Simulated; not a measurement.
# How long does r²SCAN take for GdPt2?

The system is a crystal of composition GdPt2. A relaxation of cell and atoms at the r²SCAN level (6 atoms, 8×8×8 k mesh) took 7.6 min, on 1 thread of an Arm Neoverse V1. Every run below took under ten minutes.

Starting cell: 6 atoms, space group Fd-3m, edges of 5.467 Å, angles of 60°, 19.25 Å³ per atom. Relaxations of cell and atoms, run with an electronic-structure code. Further output: populations. Settings: an 8×8×8 k mesh; spin-polarised. Hardware for each run: 1 thread of an Arm Neoverse V1.

| Method | Basis | Relaxed volume (Å³/atom) | Gap (eV) | Net moment (μB) | Wall time |
| --- | --- | --- | --- | --- | --- |
| PBE | PAW, 420 eV | 19.22 | none | 14.05 | 3.1 min |
| r²SCAN | PAW, 500 eV | 18.84 | none | 14.30 | 7.6 min |

No cost ratio is given, since the runs differ in settings.

The r²SCAN run was launched with `dft run input.yaml --threads 1 --pin off --max-ram 2560MiB --backend cpu --events-out ev --progress --plain --runs-dir out`.

Times are wall-clock times, each measured once on a shared host, where other jobs can slow it. The program was a development build of December 2026, and later builds may differ in speed. With spin, its times can include a search for a lower state. Some runs may not have reached the lowest state. The results hold for the settings shown, and need not be converged.
